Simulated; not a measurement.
# AlSi53O108 at 2 levels of theory: results, times and hardware

The system is a supercell of composition AlSi53O108 with a charge of −1 per cell. A run at the HSE06 level (162 atoms, 1×1×1 shifted k mesh) needed 2.0 min, on one NVIDIA GB300 GPU and 8 threads of an Arm Neoverse V2. Every run below took under five minutes.

Cell: 162 atoms, edges of 14.852, 14.852 and 10.886 Å, angles of 90°, 90° and 120°, 12.84 Å³ per atom. Single point with forces, populations and analysis of states, run with an electronic-structure code. Settings: plane waves to 420 eV with PAW; a 1×1×1 shifted k mesh; no spin polarisation; symmetry off. HSE06 took 2.0 min on one NVIDIA GB300 GPU and 8 threads of an Arm Neoverse V2. Result: gap 7.35 eV, largest force 0.363 eV/Å.

Starting cell: 162 atoms, edges of 14.852, 14.852 and 10.886 Å, angles of 90°, 90° and 120°, 12.84 Å³ per atom. Its atoms' positions may differ from those above. Relaxation of the atoms, computed with an electronic-structure code. Further output: populations. Settings: plane waves to 420 eV with PAW; a 1×1×1 shifted k mesh; no spin polarisation; symmetry off. PBEsol took 14 s on one NVIDIA GB300 GPU and 8 threads of an Arm Neoverse V2. Result: gap 5.45 eV.

The HSE06 run was launched with `dft run in.yaml --threads 8 --pin off --max-ram 118750MiB --runs-dir r --events-out ev --progress --plain --backend cuda --devices 0,`.

Times are wall-clock times, each measured once on a host shared with other jobs, which makes it rough. Other jobs may have used the GPU too. The program was a development build of December 2026, and later builds may differ in speed. Gaps lie between the cell's highest filled and lowest empty level on the k mesh. The results hold for the settings shown, and need not be converged.
